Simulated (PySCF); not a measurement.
# The cost of calculations on TmNH6

TmNH6 has 8 atoms, and is taken here as neutral and with spin multiplicity 1. A run at the CAM-B3LYP level (77 basis functions) took 11 s in PySCF, on 2 threads of an Intel Xeon at 2.5 GHz (Skylake/Cascade Lake), building on an earlier run.

Neighbour distances: Tm–N 2.44 Å, Tm–H 2.00 Å, N–H 1.02 Å. Single points with forces, computed with PySCF 2.14.0. Settings: Tm lcecp-1-SVP with ECP58, H def2-SVP, N def2-SVP (77 functions); density fitting; 12 f electrons in the core, outside the multiplicity; started from an earlier run. Each run used 2 threads of an Intel Xeon at 2.5 GHz (Skylake/Cascade Lake).
- r²SCAN: 15 s; energy −97.08004 hartree, HOMO–LUMO gap 4.54 eV, dipole 5.43 D
- CAM-B3LYP: 11 s; energy −97.04542 hartree, HOMO–LUMO gap 8.27 eV, dipole 5.51 D

No cost ratio is given, because of a start from an earlier run.

The CAM-B3LYP run was launched with `OMP_NUM_THREADS=2 python run.py`.

Times are wall-clock times, each measured once on a host shared with other jobs, which makes it rough. The results hold for the settings shown, and need not be converged.
